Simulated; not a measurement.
# What PBE and r²SCAN cost for Zn2Pb3

The system is a crystal of composition Zn2Pb3. A run at the r²SCAN level (10 atoms, 6×6×6 k mesh) finished in 65 s, on 1 thread of an Intel Xeon Platinum 8375C (Ice Lake).

Cell: 10 atoms, space group R-3c, edges of 7.369 Å, angles of 58.7°, 27.45 Å³ per atom. Single points with forces and stress, computed with an electronic-structure code. Settings: a 6×6×6 k mesh; no spin polarisation. Hardware for each run: 1 thread of an Intel Xeon Platinum 8375C (Ice Lake).
- PBE (plane waves to 420 eV with PAW; also bands on a path, DOS, Bader charges, populations and fields on a grid): 3.9 min; no gap, pressure 0.0 GPa, largest force 0.004 eV/Å
- r²SCAN (plane waves to 500 eV with PAW): 65 s; no gap, pressure −1.8 GPa, largest force 0.057 eV/Å

No ratio is drawn from the two times, since the runs differ in settings.

The r²SCAN run was launched with `dft run input.yaml --threads 1 --pin off --max-ram 2560MiB --backend cpu --events-out ev --progress --plain --runs-dir out`.

Each time is the wall time of a single run on a host shared with other jobs, which makes it rough. The times of the program are those of a development build of December 2026. The results hold for the settings shown, and need not be converged.
